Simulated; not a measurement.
# Timings for Si31N: PBE, HSE06 and more

The system is a supercell of composition Si31N. A run at the HSE06 level (32 atoms, 1×1×1 shifted k mesh) took 30 s, on one NVIDIA H100 GPU and 2 threads of an AMD EPYC 7R13 (Zen 3), building on an earlier run.

Cell: 32 atoms, edges of 9.474 Å, angles of 109.5°, 20.46 Å³ per atom. Single points with forces, computed with an electronic-structure code. Settings: a 1×1×1 shifted k mesh; spin-polarised; total moment held. Each one ran with one NVIDIA H100 GPU and 2 threads of an AMD EPYC 7R13 (Zen 3).

| Method | Basis | Gap (eV) | Largest force (eV/Å) | Net moment (μB) | Wall time | Notes |
| --- | --- | --- | --- | --- | --- | --- |
| LDA | PAW (an earlier set), 420 eV | 0.10 | 0.125 | 1.00 | 3.2 s |  |
| PBE | PAW (an earlier set), 550 eV | 0.17 | 0.004 | 1.00 | 3.6 s |  |
| r²SCAN | PAW (an earlier set), 500 eV | 0.28 | 0.026 | 1.00 | 4.2 s |  |
| HSE06 | PAW (an earlier set), 420 eV | 0.58 | 0.108 | 1.00 | 30 s | started from an earlier run; also populations, field gradients and analysis of states |

No ratio to PBE is drawn for r²SCAN or HSE06, since the runs differ in settings. The gap is 0.48 eV wider with HSE06 than with LDA. At one k point in this cell, the results of HSE06 may be off.

Times are wall-clock times, each measured once on a shared host, where other jobs can slow it. Other jobs may have used the GPU too. The program was a development build of December 2026, and later builds may differ in speed. With spin, its times can include a search for a lower state. Gaps lie between the cell's highest filled and lowest empty level on the k mesh. The 1×1×1 mesh is coarse, and a denser one would cost more. Results belong to these settings; their convergence is not shown here.
